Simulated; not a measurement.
How long does CCSD(T) take for C2H7Al2Cl?

C2H7Al2Cl has 12 atoms, and is taken here as neutral and with spin multiplicity 1. A run at the CCSD(T)/def2-TZVPP level (286 basis functions) took 2.3 min, on 4 threads of an Arm Neoverse V2. Every run below took under five minutes.

Neighbour distances include: Al–Cl 2.40 Å, Al–Al 2.57 Å, C–Cl 1.84 Å, Al–C 1.93 to 2.03 Å. Single points, computed with an electronic-structure code. Each run used 4 threads of an Arm Neoverse V2.

Method     Basis                       Energy (hartree)  Correlation energy (hartree)  HOMO–LUMO gap (eV)  Dipole (D)  Wall time  Notes
PBE-D4     def2-TZVPP (286 functions)  −1024.97714       –                             3.87                1.73        3.0 s      also forces
r²SCAN-D4  def2-TZVPP (286 functions)  −1025.41854       –                             4.38                1.74        6.5 s      also forces
B3LYP-D4   def2-TZVPP (286 functions)  −1025.63136       –                             5.53                1.70        6.5 s      also forces
PBE0-D4    def2-TZVPP (286 functions)  −1025.07696       –                             5.98                –           3.7 s
ωB97X-V    def2-TZVPP (286 functions)  −1025.38060       –                             10.32               –           9.5 s
B2PLYP     def2-TZVPP (286 functions)  −1025.10179       –                             –                   –           6.0 s      17 frozen orbitals
MP2        def2-QZVPP (534 functions)  −1023.99905       −0.76650                      –                   –           23 s       17 frozen orbitals
CCSD(T)    def2-TZVPP (286 functions)  −1024.00775       −0.80594                      –                   –           2.3 min    17 frozen orbitals

At the same numerical settings on the same kind of machine, r²SCAN-D4/def2-TZVPP took about 2.2 times as long as PBE-D4/def2-TZVPP, and B3LYP-D4/def2-TZVPP about 2.2 times. No ratio to PBE-D4/def2-TZVPP is drawn for the other higher levels, since the runs differ in settings.

The CCSD(T)/def2-TZVPP run was launched with:
    dft run in.yaml --threads 4 --pin off --events-out ev --progress --plain --max-ram 10444MiB

Each time is the wall time of a single run on a host shared with other jobs, which makes it rough. The times of the program are those of a development build of December 2026. Unless noted, its times include a search for a lower state from other starts. The results hold for the settings shown, and need not be converged.
